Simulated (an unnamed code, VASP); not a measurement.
# Timings for Li4HF3: HSE06 and more

The system is a periodic cell of composition Li4HF3. A run at the HSE06 level (64 atoms, 1×1×1 k mesh) needed 6.0 min in VASP, on one NVIDIA H100 GPU and 1 MPI rank on an AMD EPYC 7R13 (Zen 3).

Cell: 64 atoms, space group P1, edges of 8.017 Å, angles of 90°, 8.05 Å³ per atom. Single points with forces and stress, computed with VASP 6.6.1. Settings: a 1×1×1 k mesh; no spin polarisation.

| Method | Basis | Gap (eV) | Pressure (GPa) | Largest force (eV/Å) | Wall time | Hardware | Notes |
| --- | --- | --- | --- | --- | --- | --- | --- |
| r²SCAN | PAW (F, H, Li_sv), 830 eV | 7.09 | −0.9 | 0.061 | 15 min | 1 MPI rank, AMD EPYC (Zen 5) |  |
| HSE06 | PAW (F, H, Li_sv), 650 eV | 7.70 | −0.7 | 0.028 | 6.0 min | 1 × NVIDIA H100 + 1 MPI rank, AMD EPYC 7R13 (Zen 3) | PRECFOCK = Fast |

No cost ratio is given, since the runs differ in hardware and settings. The times of r²SCAN and HSE06 include a first step with PBE, which took 4.5 min and 62 s. A busy host probably lengthened the run of HSE06.

Starting cell: 64 atoms, space group P1, edges of 8.001 Å, angles of 90°, 8.00 Å³ per atom. Relaxation of the atoms and part of the cell, computed with the unnamed code. Further output: populations. Settings: plane waves to 420 eV with PAW; a 1×1×1 shifted k mesh; no spin polarisation; symmetry off; PBEsol. Result: relaxed volume 8.05 Å³/atom, gap 6.30 eV.

Each step of the HSE06 run was launched with `mpirun -np 1 vasp_gam > vasp.out`.

Times are wall-clock times, each measured once on a shared host, where other jobs can slow it. Other jobs may have used the GPU too. Gaps are read on the k mesh, which can miss the band edges. The 1×1×1 mesh is coarse, and a denser one would cost more. The results hold for the settings shown, and need not be converged.
